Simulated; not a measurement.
# NiCu at 3 levels of theory: results, times and hardware

The system is a crystal of composition NiCu. A run at the r²SCANh level (2 atoms, 6×6×6 k mesh) needed 78 s, on 2 threads of an Arm Neoverse V1. Every run below took under five minutes.

Cell: 2 atoms, space group R-3m, edges of 4.316 Å, angles of 33.4°, 10.83 Å³ per atom. Single points with forces and stress, run with an electronic-structure code. Settings: spin-polarised.
- PBE (all-electron LAPW; 15×15×15 mesh; total moment held): 3.3 min on 1 thread of an Arm Neoverse V1; no gap, pressure 8.7 GPa, net moment 0.30 μB
- r²SCAN (plane waves to 500 eV with PAW; 12×12×12 mesh; also bands on a path): 57 s on 2 threads of an Intel Xeon at 2.5 GHz (Skylake/Cascade Lake); no gap, pressure 1.1 GPa, net moment 0.43 μB
- r²SCANh (plane waves to 500 eV with PAW; 6×6×6 mesh): 78 s on 2 threads of an Arm Neoverse V1; no gap, pressure 1.0 GPa, net moment 0.42 μB

No ratio to PBE is drawn for r²SCAN or r²SCANh, since the runs differ in hardware and settings.

The r²SCANh run was launched with `dft run input.yaml --threads 2 --pin off --max-ram 5632MiB --backend cpu --events-out ev --progress --plain --runs-dir out`.

Times are wall-clock times, each measured once on a host shared with other jobs, which makes it rough. The program was a development build of December 2026, and later builds may differ in speed. With spin, its times can include a search for a lower state. The 6×6×6 mesh is coarse, and a denser one would cost more. Some runs may not have reached the lowest state. Results belong to these settings; their convergence is not shown here.
